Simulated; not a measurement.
# Timings for AlBSiNH5: PBE, CCSD(T) and more

AlBSiNH5 has 9 atoms, and is taken here as neutral and with spin multiplicity 1. A run at the CCSD(T)/def2-TZVPP level (216 basis functions) finished in 79 s, on 2 threads of an Arm Neoverse V1. Every run below took under five minutes.

Neighbour distances include: Al–N 1.79 Å, Al–B 2.02 Å, B–N 1.30 Å, Si–H 1.47 to 1.52 Å. No bond of normal length joins SiH4 and AlBNH, which come within 2.03 Å. Single points, run with an electronic-structure code. Settings: def2-TZVPP (216 functions). Each one ran with 2 threads of an Arm Neoverse V1.
- PBE-D4: 3.0 s; energy −614.10326 hartree
- r²SCAN-D4: 6.5 s; energy −614.39623 hartree
- B3LYP-D4: 3.7 s; energy −614.56472 hartree
- PBE0-D4: 4.0 s; energy −614.15857 hartree, HOMO–LUMO gap 4.41 eV
- ωB97M-V: 14 s; energy −614.42488 hartree
- CCSD(T) (12 frozen orbitals): 79 s; energy −613.44011 hartree, correlation energy −0.57841 hartree

At the same numerical settings on the same kind of machine, r²SCAN-D4 took about 2.2 times as long as PBE-D4, ωB97M-V about 4.7 times and CCSD(T) about 27 times.

The CCSD(T) run was launched with `dft run in.yaml --threads 2 --pin off --events-out ev --progress --plain --max-ram 4352MiB`.

Each time is the wall time of a single run on a host shared with other jobs, which makes it rough. The times of the program are those of a development build of December 2026. Unless noted, its times include a search for a lower state from other starts. Results belong to these settings; their convergence is not shown here.
